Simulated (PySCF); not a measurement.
# The cost of calculations on CH3FeNO3

CH3FeNO3 has 9 atoms, and is taken here with a charge of +1 and with spin multiplicity 2. A run at the PBE0-D3(BJ)/ma-def2-SVP level (140 basis functions) took 3.6 min in PySCF, on 1 thread of an Arm Neoverse V2.

Neighbour distances: Fe–O 1.58 to 1.60 Å, Fe–N 1.68 Å, C–N 1.41 Å, C–H 1.11 to 1.13 Å. Single points, computed with PySCF 2.14.0 (with in-house routines). Settings: unrestricted; density fitting. Each one ran with 1 thread of an Arm Neoverse V2.
- BP86-D3(BJ) (def2-SVP, 116 functions): 4.6 min; energy −1583.39571 hartree
- PBE0-D3(BJ) (ma-def2-SVP, 140 functions): 3.6 min; energy −1582.46540 hartree

No ratio is drawn from the two times, since the runs differ in settings. ⟨S²⟩ of the unrestricted determinant reaches 1.92, against 0.75 for a pure spin state.

Times are wall-clock times, each measured once on a host shared with other jobs, which makes it rough. The results hold for the settings shown, and need not be converged.
